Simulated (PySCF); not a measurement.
The cost of calculations on CeCl2

CeCl2 has 3 atoms, and is taken here with a charge of +1 and with spin multiplicity 1. A run at the CAM-B3LYP level (69 basis functions) took 3.3 s in PySCF, on 2 threads of an AMD EPYC 7B13 (Zen 3), building on an earlier run. Every run below took under ten seconds.

Neighbour distances: Ce–Cl 2.48 Å. Single points with forces, run with PySCF 2.14.0. Settings: Ce lcecp-1-SVP with ECP47, Cl def2-SVP (69 functions); density fitting; one f electron in the core, outside the multiplicity; started from an earlier run. Hardware for each run: 2 threads of an AMD EPYC 7B13 (Zen 3).

Method     Energy (hartree)  HOMO–LUMO gap (eV)  Wall time
TPSS       −952.31692        4.12                3.2 s
CAM-B3LYP  −952.24477        7.83                3.3 s

No ratio is drawn from the two times, because of a start from an earlier run.

The CAM-B3LYP run was launched with:
    OMP_NUM_THREADS=2 python run.py

Times are wall-clock times, each measured once on a host shared with other jobs, which makes it rough. Results belong to these settings; their convergence is not shown here.
